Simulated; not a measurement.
# InH2I: results and run times by method

InH2I has 4 atoms, and is taken here with a charge of +1 and with spin multiplicity 2. A run at the CCSD(T)/def2-TZVPP level (128 basis functions) needed 56 s, on 4 threads of an Arm Neoverse V1, building on an earlier run. Every run below took under a minute.

Neighbour distances: In–I 2.68 Å, In–H 1.71 Å. Single points, run with an electronic-structure code. Settings: unrestricted; core potential. Each run used 4 threads of an Arm Neoverse V1.

| Method | Basis | Energy (hartree) | Correlation energy (hartree) | Wall time | Notes |
| --- | --- | --- | --- | --- | --- |
| PBE-D4 | def2-TZVP (112 functions) | −488.72218 | – | 1.5 s | no search from other starts; started from an earlier run |
| r²SCAN-D4 | def2-TZVP (112 functions) | −488.91926 | – | 3.5 s | no search from other starts; started from an earlier run |
| PBE0-D4 | def2-TZVP (112 functions) | −488.74433 | – | 3.3 s |  |
| CCSD(T) | def2-TZVPP (128 functions) | −487.50914 | −0.74848 | 56 s | 8 frozen orbitals; no search from other starts; started from an earlier run |

No ratio to PBE-D4/def2-TZVP is drawn for r²SCAN-D4/def2-TZVP, PBE0-D4/def2-TZVP or CCSD(T)/def2-TZVPP, because of different settings or a start from an earlier run.

Another geometry was used too. Neighbour distances: In–I 2.67 Å, In–H 1.71 Å. Single point, computed with an electronic-structure code. Settings: def2-QZVPD (245 functions); unrestricted; core potential. RPA@PBE (8 frozen orbitals) took 42 s on 2 threads of an Intel Xeon Platinum 8559C (Emerald Rapids). Result: energy −488.15690 hartree, correlation energy −1.44863 hartree.

The CCSD(T)/def2-TZVPP run was launched with `dft run in.yaml --threads 4 --pin off --events-out ev --progress --plain --max-ram 3916MiB`.

Each time is the wall time of a single run on a shared host, where other jobs can slow it. The program was a development build of December 2026, and later builds may differ in speed. Unless noted, its times include a search for a lower state from other starts. Results belong to these settings; their convergence is not shown here.
